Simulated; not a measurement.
# How long does CCSD(T) take for CSeSi?

CSeSi (SMILES [Si+]#C[Se]) has 3 atoms, and is taken here with a charge of +1 and with spin multiplicity 2. A run at the CCSD(T)/def2-TZVP level (116 basis functions) finished in 2.5 min, on 1 thread of an AMD EPYC (Zen 3).

Neighbour distances: C–Se 1.68 Å, Si–C 1.84 Å. Single points, computed with an electronic-structure code. Settings: unrestricted. Hardware for each run: 1 thread of an AMD EPYC (Zen 3).

| Method | Basis | Energy (hartree) | Correlation energy (hartree) | Wall time | Notes |
| --- | --- | --- | --- | --- | --- |
| PBE0 | def2-TZVPD (137 functions) | −2728.31537 | – | 44 s | also forces |
| CCSD(T) | def2-TZVP (116 functions) | −2726.80670 | −0.50687 | 2.5 min | 15 frozen orbitals |

No ratio is drawn from the two times, since the runs differ in settings. ⟨S²⟩ of the unrestricted determinant reaches 1.36, against 0.75 for a pure spin state. The T1 diagnostic reaches 0.058, so coupled cluster is less dependable here than usual.

Another geometry was used too. Neighbour distances: C–Se 1.67 Å, Si–C 1.81 Å. Single point, run with an electronic-structure code. Settings: def2-SVP (64 functions); unrestricted; no search from other starts. r²SCAN-D4 took 7.5 s on 1 thread of an AMD EPYC (Zen 3). Result: energy −2728.27951 hartree.

The CCSD(T)/def2-TZVP run was launched with `dft run input.yaml --threads 1 --pin off --max-ram 2610MiB --events-out events.jsonl --progress --plain --runs-dir runs`.

Each time is the wall time of a single run on a host shared with other jobs, which makes it rough. The program was a development build of December 2026, and later builds may differ in speed. Unless noted, its times include a search for a lower state from other starts. The results hold for the settings shown, and need not be converged.
